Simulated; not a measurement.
Timings for SiHS2: PBE, CCSDT(Q) and more

SiHS2 has 4 atoms, and is taken here with a charge of +1 and with spin multiplicity 1. A run at the CCSDT(Q)/cc-pVDZ level (59 basis functions) needed 39 s, on one NVIDIA H100 GPU and 1 thread of an AMD EPYC 7R13 (Zen 3).

Neighbour distances: Si–S 1.99 Å, Si–H 1.48 Å. Single points, computed with an electronic-structure code. Settings: unrestricted.

Method    Basis                      Energy (hartree)  Correlation energy (hartree)  Wall time  Hardware                                           Notes
PBE       def2-TZVP (117 functions)  −1085.68591       –                             40 s       1 thread, AMD EPYC 7R13 (Zen 3)
r²SCAN    def2-TZVP (117 functions)  −1086.09371       –                             85 s       1 thread, AMD EPYC 7R13 (Zen 3)
HF        cc-pVDZ (59 functions)     −1084.29724       –                             16 s       1 × NVIDIA H100 + 1 thread, AMD EPYC 7R13 (Zen 3)
B3LYP     def2-TZVP (117 functions)  −1086.22480       –                             42 s       1 thread, AMD EPYC 7R13 (Zen 3)
PBE0      def2-TZVP (117 functions)  −1085.77235       –                             33 s       1 thread, AMD EPYC 7R13 (Zen 3)
ωB97M-V   def2-TZVP (117 functions)  −1086.10834       –                             61 s       1 thread, AMD EPYC 7R13 (Zen 3)
B2PLYP    def2-TZVP (117 functions)  −1085.79666       –                             24 s       1 thread, AMD EPYC 7R13 (Zen 3)                    15 frozen orbitals
CCSDT(Q)  cc-pVDZ (59 functions)     −1084.64032       −0.34307                      39 s       1 × NVIDIA H100 + 1 thread, AMD EPYC 7R13 (Zen 3)  15 frozen orbitals

No ratio to PBE/def2-TZVP is drawn for the higher levels, because of different hardware or settings or searches for a lower state. ⟨S²⟩ of the unrestricted determinant reaches 0.99, against 0.00 for a pure spin state.

The CCSDT(Q)/cc-pVDZ run was launched with:
    dft run in.yaml --threads 1 --pin off --events-out ev --progress --plain --max-ram 24576MiB --backend cuda --devices 0, --max-vram 18GiB

Each time is the wall time of a single run on a host shared with other jobs, which makes it rough. Other jobs may have used the GPU too. The program was a development build of December 2026, and later builds may differ in speed. Unless noted, its times include a search for a lower state from other starts. The results hold for the settings shown, and need not be converged.
